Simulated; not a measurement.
# CH7GaO2Si at 11 levels of theory: results, times and hardware

CH7GaO2Si (SMILES CO[SiH](O)[GaH2]) has 12 atoms, and is taken here as neutral and with spin multiplicity 1. A run at the CCSD(T)/def2-TZVPP level (281 basis functions) took 8.5 s, on one NVIDIA H100 GPU and 2 threads of an AMD EPYC 7R13 (Zen 3). Every run below took under a minute.

Neighbour distances include: Ga–Si 2.42 Å, Si–O 1.64 to 1.65 Å, C–O 1.41 Å, Ga–H 1.57 to 1.58 Å. Single points, computed with an electronic-structure code. Each one ran with one NVIDIA H100 GPU and 2 threads of an AMD EPYC 7R13 (Zen 3).

| Method | Basis | Energy (hartree) | Correlation energy (hartree) | HOMO–LUMO gap (eV) | Dipole (D) | Wall time | Notes |
| --- | --- | --- | --- | --- | --- | --- | --- |
| LDA | def2-TZVPP (281 functions) | −2401.59973 | – | 3.02 | – | 6.5 s |  |
| BLYP-D4 | def2-TZVPP (281 functions) | −2407.30224 | – | 3.15 | – | 6.5 s |  |
| B97M-V | def2-TZVPP (281 functions) | −2406.78282 | – | 3.56 | – | 12 s |  |
| r²SCAN-D4 | def2-TZVPP (281 functions) | −2407.13362 | – | 3.67 | 1.33 | 9.5 s | also forces |
| HSE06-D4 | def2-TZVPP (281 functions) | −2406.67029 | – | 4.38 | – | 8.0 s |  |
| PBE0-D4 | def2-TZVPP (281 functions) | −2406.68752 | – | 5.15 | – | 9.5 s |  |
| r²SCAN0-D4 | def2-TZVPP (281 functions) | −2407.07833 | – | 5.44 | – | 9.5 s |  |
| B2PLYP | def2-TZVPP (281 functions) | −2406.64669 | – | – | – | 6.5 s | 17 frozen orbitals |
| MP2 | def2-QZVPP (540 functions) | −2405.38484 | −1.30965 | – | – | 8.0 s | 17 frozen orbitals |
| RPA@PBE | def2-TZVPP (281 functions) | −2405.55429 | −1.62108 | – | – | 7.0 s | 17 frozen orbitals |
| CCSD(T) | def2-TZVPP (281 functions) | −2405.09084 | −1.07500 | – | – | 8.5 s | 17 frozen orbitals |

No ratio to LDA/def2-TZVPP is drawn for the higher levels, because of different settings or a GPU on a shared host.

The CCSD(T)/def2-TZVPP run was launched with `dft run in.yaml --threads 2 --pin off --events-out ev --progress --plain --max-ram 32768MiB --backend cuda --devices 0, --max-vram 18GiB`.

Each time is the wall time of a single run on a host shared with other jobs, which makes it rough. Other jobs may have used the GPU too. The times of the program are those of a development build of December 2026. Unless noted, its times include a search for a lower state from other starts. The results hold for the settings shown, and need not be converged.
